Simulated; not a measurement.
# How long does CCSD(T) take for C6H7NO2?

C6H7NO2 (SMILES Cc1c[nH]cc1C(=O)O) has 16 atoms, and is taken here as neutral and with spin multiplicity 1. A run at the CCSD(T)/def2-SVP level (161 basis functions) took 81 s, on 4 threads of an Arm Neoverse V1. Every run below took under five minutes.

Neighbour distances include: C–O 1.22 to 1.37 Å, C–N 1.36 to 1.38 Å, C–C 1.39 to 1.50 Å, O–H 0.98 Å. Single points, run with an electronic-structure code. Each run used 4 threads of an Arm Neoverse V1.
- MP2 (def2-TZVPP, 377 functions; 9 frozen orbitals): 20 s; energy −437.27264 hartree, correlation energy −1.63217 hartree
- CCSD(T) (def2-SVP, 161 functions; 9 frozen orbitals): 81 s; energy −436.56486 hartree, correlation energy −1.41909 hartree

No ratio is drawn from the two times, since the runs differ in settings.

Another geometry was used too. Neighbour distances include: C–O 1.21 to 1.35 Å, C–N 1.34 to 1.37 Å, C–C 1.37 to 1.49 Å, O–H 0.97 Å. Single point, run with an electronic-structure code. Settings: def2-SVP (161 functions); no search from other starts. r²SCAN-D4 took 2.5 s on 4 threads of an Arm Neoverse V1. Result: energy −437.51816 hartree.

The CCSD(T)/def2-SVP run was launched with `dft run input.yaml --threads 4 --pin off --max-ram 7830MiB --events-out events.jsonl --progress --plain --runs-dir runs`.

Each time is the wall time of a single run on a shared host, where other jobs can slow it. The program was a development build of December 2026, and later builds may differ in speed. Unless noted, its times include a search for a lower state from other starts. Results belong to these settings; their convergence is not shown here.
